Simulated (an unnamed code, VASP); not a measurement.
# Al4Ge8P4: results and run times by method

The system is an interface cell of composition Al4Ge8P4. A run at the HSE06 level (16 atoms, 6×4×2 k mesh) needed 85 s in the unnamed code, on one NVIDIA H100 GPU and 2 threads of an AMD EPYC 7R13 (Zen 3).

Cell: 16 atoms, edges of 3.894, 5.507 and 16.049 Å, angles of 90°. Single points, computed with the unnamed code. Settings: no spin polarisation. Each one ran with one NVIDIA H100 GPU and 2 threads of an AMD EPYC 7R13 (Zen 3).

| Method | Basis | k mesh | Gap (eV) | Largest force (eV/Å) | Wall time | Notes |
| --- | --- | --- | --- | --- | --- | --- |
| r²SCAN | PAW (an earlier set), 500 eV | 6×6×2 | 0.39 | 0.137 | 24 s | also forces |
| HSE06 | PAW (an earlier set), 420 eV | 6×4×2 | 0.68 | – | 85 s |  |

No ratio is drawn from the two times, since the runs differ in settings.

The cell is the same as above. Single points with forces and stress, computed with VASP 6.6.1. Settings: a 6×6×2 k mesh; no spin polarisation. Each one ran with 1 MPI rank on an AMD EPYC (Zen 5).

| Method | Basis | Gap (eV) | Largest force (eV/Å) |
| --- | --- | --- | --- |
| PBE | PAW (Al, Ge_d, P), 410 eV | 0.18 | 0.013 |
| r²SCAN | PAW (Al, Ge_d, P), 450 eV | 0.38 | 0.113 |

Each step of the r²SCAN (VASP) run was launched with `mpirun -np 1 vasp_std > vasp.out`.

Each time is the wall time of a single run on a host shared with other jobs, which makes it rough. Other jobs may have used the GPU too. The times of the unnamed code are those of a development build of December 2026. Gaps lie between the cell's highest filled and lowest empty level on the k mesh. Results belong to these settings; their convergence is not shown here.
